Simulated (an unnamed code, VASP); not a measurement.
KPb2Sb3: PBEsol and r²SCAN

The system is a crystal of composition KPb2Sb3. A relaxation of cell and atoms at the r²SCAN+rVV10 level (6 atoms, 6×6×6 k mesh) finished in 75 s in the unnamed code, on 2 threads of an Arm Neoverse V2.

Starting cell: 6 atoms, space group P6/mmm, edges of 6.389, 6.389 and 5.542 Å, angles of 90°, 90° and 120°, 32.65 Å³ per atom. Relaxation of cell and atoms, run with the unnamed code. Further output: fields on a grid. Settings: plane waves to 500 eV with PAW; a 6×6×6 k mesh; no spin polarisation. r²SCAN+rVV10 took 75 s on 2 threads of an Arm Neoverse V2. Result: relaxed volume 33.10 Å³/atom, no gap.

The cell is the same as at the start above. Single point with forces, stress and fields on a grid, run with VASP 6.6.1. Settings: plane waves to 500 eV with PAW (K_sv, Pb_d, Sb); a 6×6×6 k mesh; no spin polarisation; PBEsol. Result: no gap, pressure 0.0 GPa.

The r²SCAN+rVV10 run was launched with:
    dft run input.yaml --threads 2 --pin off --max-ram 2211MiB --backend cpu --events-out ev --progress --plain --runs-dir out

Each time is the wall time of a single run on a shared host, where other jobs can slow it. The times of the unnamed code are those of a development build of December 2026. The results hold for the settings shown, and need not be converged.
